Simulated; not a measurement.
# Hf4N3 at 3 levels of theory: results, times and hardware

The system is a crystal of composition Hf4N3. A relaxation of cell and atoms at the r²SCAN level (7 atoms, 12×12×12 k mesh) needed 9.9 min, on 2 threads of an Intel Xeon at 2.5 GHz (Skylake/Cascade Lake).

Starting cell: 7 atoms, space group I4/mmm, edges of 5.542 Å, angles of 132.1°, 132.1° and 70.1°, 13.13 Å³ per atom. Relaxations of cell and atoms, computed with an electronic-structure code. Settings: a 12×12×12 k mesh; no spin polarisation. Each one ran with 2 threads of an Intel Xeon at 2.5 GHz (Skylake/Cascade Lake).

| Method | Basis | Relaxed volume (Å³/atom) | Gap (eV) | Wall time |
| --- | --- | --- | --- | --- |
| PBE | PAW, 420 eV | 13.43 | none | 9.1 min |
| PBEsol | PAW, 420 eV | 13.01 | none | 6.8 min |
| r²SCAN | PAW, 500 eV | 13.23 | none | 9.9 min |

No ratio to PBE is drawn for r²SCAN, since the runs differ in settings.

The r²SCAN run was launched with `dft run input.yaml --threads 2 --pin off --max-ram 5120MiB --backend cpu --events-out ev --progress --plain --runs-dir out`.

Each time is the wall time of a single run on a shared host, where other jobs can slow it. The program was a development build of December 2026, and later builds may differ in speed. The results hold for the settings shown, and need not be converged.
